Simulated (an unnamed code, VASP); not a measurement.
# The cost of calculations on Au

The system is a slab of composition Au.

Cell: 1 atom, edges of 2.940, 2.940 and 16.000 Å, angles of 90°, 90° and 120°. Single points, run with VASP 6.6.1. Settings: plane waves to 400 eV with PAW (Au); a 13×13×1 k mesh; no spin polarisation. Each one ran with 1 MPI rank on an AMD EPYC (Zen 5).

| Method | Gap (eV) | Wall time | Notes |
| --- | --- | --- | --- |
| PBE | none | 15 s |  |
| revPBE | none | 14 s | also fields on a grid |

No cost ratio is given, since the runs differ in settings.

Another structure of this composition: 1 atom, edges of 2.916, 2.916 and 16.000 Å, angles of 90°, 90° and 120°. Single point with forces, stress and fields on a grid, run with the unnamed code. Settings: plane waves to 500 eV with PAW; a 16×16×1 k mesh; no spin polarisation. r²SCAN result: no gap.

The r²SCAN run was launched with `dft run input.yaml --threads 1 --pin off --max-ram 3584MiB --backend cpu --events-out ev --progress --plain --runs-dir out`.

Each time is the wall time of a single run on a host shared with other jobs, which makes it rough. The results hold for the settings shown, and need not be converged.
